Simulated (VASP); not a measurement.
# Timings for Ti4Ge3: PBE and r²SCAN

The system is a crystal of composition Ti4Ge3. A run at the r²SCAN level (7 atoms, 8×8×8 k mesh) needed 11 min in VASP, with 1 MPI rank on an AMD EPYC (Zen 5).

Cell: 7 atoms, space group I-43m, edges of 5.354 Å, angles of 109.5°, 16.88 Å³ per atom. Single points with forces and stress, computed with VASP 6.6.1. Settings: an 8×8×8 k mesh; no spin polarisation.
- PBE (plane waves to 500 eV with PAW (Ge_d, Ti_sv)): 2.4 min with 1 MPI rank on an Intel Xeon; no gap, pressure 0.0 GPa, largest force 0.002 eV/Å
- r²SCAN (plane waves to 550 eV with PAW (Ge_d, Ti_sv)): 11 min with 1 MPI rank on an AMD EPYC (Zen 5); no gap, pressure −1.6 GPa, largest force 0.017 eV/Å

No cost ratio is given, since the runs differ in hardware and settings. The time of r²SCAN includes a first step with PBE, which took 2.6 min.

Each step of the r²SCAN run was launched with `mpirun -np 1 vasp_std > vasp.out`.

Each time is the wall time of a single run on a host shared with other jobs, which makes it rough. The results hold for the settings shown, and need not be converged.
